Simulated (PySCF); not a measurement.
# Timings for MgSi2H6S: r²SCAN and ωB97X

MgSi2H6S has 10 atoms, and is taken here with a charge of +2 and with spin multiplicity 1. A run at the ωB97X-D3(BJ)/def2-TZVP level (179 basis functions) took 7.0 s in PySCF, on 1 thread of an Arm Neoverse V1. Every run below took under ten seconds.

Neighbour distances: Si–S 2.30 to 2.31 Å, Mg–S 2.34 Å, Si–H 1.48 Å. Single points, computed with PySCF 2.14.0 (with in-house routines). Settings: density fitting. Hardware for each run: 1 thread of an Arm Neoverse V1.

| Method | Basis | Energy (hartree) | HOMO–LUMO gap (eV) | Wall time |
| --- | --- | --- | --- | --- |
| r²SCAN-D3(BJ) | 6-31G (64 functions) | −1179.96035 | 2.52 | 7.3 s |
| ωB97X-D3(BJ) | def2-TZVP (179 functions) | −1180.35965 | 7.76 | 7.0 s |

No cost ratio is given, since the runs differ in settings.

Times are wall-clock times, each measured once on a host shared with other jobs, which makes it rough. Results belong to these settings; their convergence is not shown here.
